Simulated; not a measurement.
# What PBEsol and r²SCAN cost for SrMg6Y

The system is a crystal of composition SrMg6Y. A run at the r²SCAN level (8 atoms, 6×6×6 k mesh) finished in 2.0 min, on 2 threads of an Arm Neoverse N1. Every run below took under five minutes.

Cell: 8 atoms, space group Amm2, edges of 5.260, 6.836 and 6.836 Å, angles of 62.5°, 90° and 90°, 27.25 Å³ per atom. Single points with forces, stress, Bader charges and fields on a grid, computed with an electronic-structure code. Settings: plane waves to 500 eV with PAW; a 6×6×6 k mesh; no spin polarisation. Each run used 2 threads of an Arm Neoverse N1.
- PBEsol: 91 s; no gap, pressure −0.9 GPa, largest force 0.063 eV/Å
- r²SCAN: 2.0 min; no gap, pressure −0.1 GPa, largest force 0.076 eV/Å

No cost ratio is given, since the runs differ in settings.

The r²SCAN run was launched with `dft run input.yaml --threads 2 --pin off --max-ram 4096MiB --backend cpu --events-out ev --progress --plain --runs-dir out`.

Times are wall-clock times, each measured once on a host shared with other jobs, which makes it rough. The times of the program are those of a development build of December 2026. The results hold for the settings shown, and need not be converged.
